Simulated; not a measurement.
# CHLiPSb: results and run times by method

CHLiPSb has 5 atoms, and is taken here as neutral and with spin multiplicity 1. A run at the r²SCAN-D4/def2-SVP level (72 basis functions) took 3.9 s, on 1 thread of an Arm Neoverse N1. Every run below took under ten seconds.

Neighbour distances include: Sb–P 2.47 Å, C–Sb 2.19 Å, C–P 1.68 Å, Li–P 2.67 Å. Single points, computed with an electronic-structure code. Each run used 1 thread of an Arm Neoverse N1.
- r²SCAN-D4 (def2-SVP, 72 functions; no search from other starts; core potential): 3.9 s; energy −627.67062 hartree
- HF (STO-3G, 47 functions): 0.91 s; energy −6633.51667 hartree

No cost ratio is given, since the runs differ in settings.

The r²SCAN-D4/def2-SVP run was launched with `dft run input.yaml --threads 1 --pin off --max-ram 2610MiB --events-out events.jsonl --progress --plain --runs-dir runs`.

Times are wall-clock times, each measured once on a host shared with other jobs, which makes it rough. The program was a development build of December 2026, and later builds may differ in speed. Unless noted, its times include a search for a lower state from other starts. Results belong to these settings; their convergence is not shown here.
